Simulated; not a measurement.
# How long does HSE06 take for Ba20Sr7Ti27O81?

The system is a periodic cell of composition Ba20Sr7Ti27O81. A run at the HSE06 level (135 atoms, 1×1×1 k mesh) took 72 s, on one NVIDIA GB200 GPU and 8 threads of an Arm Neoverse V2. Every run below took under five minutes.

Cell: 135 atoms, space group P1, edges of 11.847 Å, angles of 90°, 12.32 Å³ per atom. Single point with forces, populations and analysis of states, computed with an electronic-structure code. Settings: plane waves to 420 eV with PAW; a 1×1×1 k mesh; no spin polarisation. HSE06 took 72 s on one NVIDIA GB200 GPU and 8 threads of an Arm Neoverse V2. Result: gap 3.36 eV, largest force 0.072 eV/Å.

Starting cell: 135 atoms, space group P1, edges of 11.852 Å, angles of 90°, 12.33 Å³ per atom. Relaxation of the atoms and part of the cell, run with an electronic-structure code. Further output: populations. Settings: plane waves to 420 eV with PAW; a 1×1×1 shifted k mesh; no spin polarisation. PBEsol took 7.3 s on one NVIDIA GB200 GPU and 8 threads of an Arm Neoverse V2. Result: relaxed volume 12.32 Å³/atom, gap 2.71 eV.

The HSE06 run was launched with `dft run in.yaml --threads 8 --pin off --max-ram 118750MiB --runs-dir r --events-out ev --progress --plain --backend cuda --devices 0, --max-vram 170GiB`.

Times are wall-clock times, each measured once on a host shared with other jobs, which makes it rough. Other jobs may have used the GPU too. The program was a development build of December 2026, and later builds may differ in speed. Gaps are read on the k mesh, which can miss the band edges. The results hold for the settings shown, and need not be converged.
